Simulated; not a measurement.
# The cost of calculations on C2H3GaS

C2H3GaS (SMILES C=[C]1[S][GaH]1) has 7 atoms, and is taken here as neutral and with spin multiplicity 1. A run at the CCSD(T)/def2-TZVPP level (194 basis functions) needed 1.8 min, on 2 threads of an Arm Neoverse V1. Every run below took under five minutes.

Neighbour distances include: Ga–S 2.21 Å, Ga–C 1.89 Å, C–S 1.80 Å, C–C 1.32 Å. Single points, computed with an electronic-structure code. Hardware for each run: 2 threads of an Arm Neoverse V1.

| Method | Basis | Energy (hartree) | Correlation energy (hartree) | HOMO–LUMO gap (eV) | Dipole (D) | Wall time | Notes |
| --- | --- | --- | --- | --- | --- | --- | --- |
| BLYP-D4 | def2-TZVPP (194 functions) | −2401.11120 | – | 2.75 | – | 3.8 s |  |
| revPBE-D4 | def2-TZVPP (194 functions) | −2400.84922 | – | 2.88 | – | 3.8 s |  |
| B97M-V | def2-TZVPP (194 functions) | −2400.59559 | – | 3.09 | – | 15 s |  |
| r²SCAN-D4 | def2-TZVPP (194 functions) | −2400.97830 | – | 3.21 | 2.49 | 9.5 s | also forces |
| HSE06-D4 | def2-TZVPP (194 functions) | −2400.56483 | – | 3.81 | – | 6.5 s |  |
| PBE0-D4 | def2-TZVPP (194 functions) | −2400.57722 | – | 4.57 | – | 6.0 s |  |
| r²SCAN0-D4 | def2-TZVPP (194 functions) | −2400.93473 | – | 4.82 | – | 10 s |  |
| B2PLYP | def2-TZVPP (194 functions) | −2400.49655 | – | – | – | 8.0 s | 16 frozen orbitals |
| MP2 | def2-QZVPP (363 functions) | −2399.30120 | −0.99858 | – | – | 34 s | 16 frozen orbitals |
| RPA@PBE | def2-TZVPP (194 functions) | −2399.33164 | −1.14830 | – | – | 7.5 s | 16 frozen orbitals |
| CCSD(T) | def2-TZVPP (194 functions) | −2399.02324 | −0.77485 | – | – | 1.8 min | 16 frozen orbitals |

With matching settings and hardware, B2PLYP/def2-TZVPP took about 2.1 times as long as BLYP-D4/def2-TZVPP, RPA@PBE/def2-TZVPP about 2.0 times and CCSD(T)/def2-TZVPP about 29 times. No ratio to BLYP-D4/def2-TZVPP is drawn for r²SCAN-D4/def2-TZVPP or MP2/def2-QZVPP, since the runs differ in settings.

The CCSD(T)/def2-TZVPP run was launched with `dft run in.yaml --threads 2 --pin off --events-out ev --progress --plain --max-ram 4352MiB`.

Times are wall-clock times, each measured once on a shared host, where other jobs can slow it. The times of the program are those of a development build of December 2026. Unless noted, its times include a search for a lower state from other starts. The results hold for the settings shown, and need not be converged.
